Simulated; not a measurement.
# C4H8Si at 2 levels of theory: results, times and hardware

C4H8Si has 13 atoms, and is taken here with a charge of −1 and with spin multiplicity 2. A run at the B3LYP-D3(BJ)-ATM/aug-cc-pVDZ level (191 basis functions) took 58 s, on 4 threads of an Arm Neoverse V1. Every run below took under a minute.

Neighbour distances: Si–C 1.81 to 1.87 Å, C–C 1.32 to 1.51 Å, Si–H 1.48 Å, C–H 1.09 to 1.10 Å. Single points with forces, run with an electronic-structure code. Each run used 4 threads of an Arm Neoverse V1.
- r²SCAN+rVV10 (def2-mTZVPP, 143 functions; restricted open-shell): 35 s; energy −446.45465 hartree
- B3LYP-D3(BJ)-ATM (aug-cc-pVDZ, 191 functions; unrestricted): 58 s; energy −446.69001 hartree

No cost ratio is given, since the runs differ in settings.

The B3LYP-D3(BJ)-ATM/aug-cc-pVDZ run was launched with `dft run in.yaml --threads 4 --pin off --events-out ev --progress --plain --max-ram 10444MiB`.

Each time is the wall time of a single run on a host shared with other jobs, which makes it rough. The program was a development build of December 2026, and later builds may differ in speed. Unless noted, its times include a search for a lower state from other starts. Results belong to these settings; their convergence is not shown here.
